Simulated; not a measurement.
# What HF and r²SCAN cost for BeAlH2I

BeAlH2I (SMILES [BeH][AlH][I]) has 5 atoms, and is taken here as neutral and with spin multiplicity 1. A run at the r²SCAN-D4/def2-SVP level (63 basis functions) finished in 1.3 s, on 2 threads of an Intel Xeon at 2.7 GHz. Every run below took under ten seconds.

Neighbour distances: Al–I 2.55 Å, Be–Al 2.27 Å, Al–H 1.59 Å, Be–H 1.30 Å. Single points, computed with an electronic-structure code. Each run used 2 threads of an Intel Xeon at 2.7 GHz.

| Method | Basis | Energy (hartree) | Wall time | Notes |
| --- | --- | --- | --- | --- |
| r²SCAN-D4 | def2-SVP (63 functions) | −556.06935 | 1.3 s | no search from other starts; core potential |
| HF | STO-3G (43 functions) | −7105.36163 | 0.51 s |  |

No ratio is drawn from the two times, since the runs differ in settings.

The r²SCAN-D4/def2-SVP run was launched with `dft run input.yaml --threads 2 --pin off --max-ram 4350MiB --events-out events.jsonl --progress --plain --runs-dir runs`.

Times are wall-clock times, each measured once on a host shared with other jobs, which makes it rough. The times of the program are those of a development build of December 2026. Unless noted, its times include a search for a lower state from other starts. The results hold for the settings shown, and need not be converged.
